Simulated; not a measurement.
What PBE and PBE0 cost for Ga5As4H16

Ga5As4H16 has 25 atoms, and is taken here as neutral and with spin multiplicity 2. A run at the PBE0-D4/def2-TZVP level (528 basis functions) took 30 s, on one NVIDIA H100 GPU and 2 threads of an AMD EPYC 7R13 (Zen 3). Every run below took under a minute.

Neighbour distances: Ga–As 2.48 to 2.53 Å, As–H 1.53 Å, Ga–H 1.59 Å. Single points, computed with an electronic-structure code. Settings: def2-TZVP (528 functions); unrestricted; no search from other starts; density fitting. Each one ran with one NVIDIA H100 GPU and 2 threads of an AMD EPYC 7R13 (Zen 3).

Method   Energy (hartree)  Wall time  Notes
PBE-D4   −18574.65419      11 s       started from an earlier run
B97M-V   −18573.96610      20 s       started from an earlier run
PBE0-D4  −18575.11796      30 s

No ratio to PBE-D4 is drawn for B97M-V or PBE0-D4, because of different settings or a start from an earlier run.

The PBE0-D4 run was launched with:
    dft run in.yaml --threads 2 --pin off --events-out ev --progress --plain --max-ram 32768MiB --backend cuda --devices 0, --max-vram 18GiB

Each time is the wall time of a single run on a host shared with other jobs, which makes it rough. Other jobs may have used the GPU too. The times of the program are those of a development build of December 2026. Results belong to these settings; their convergence is not shown here.
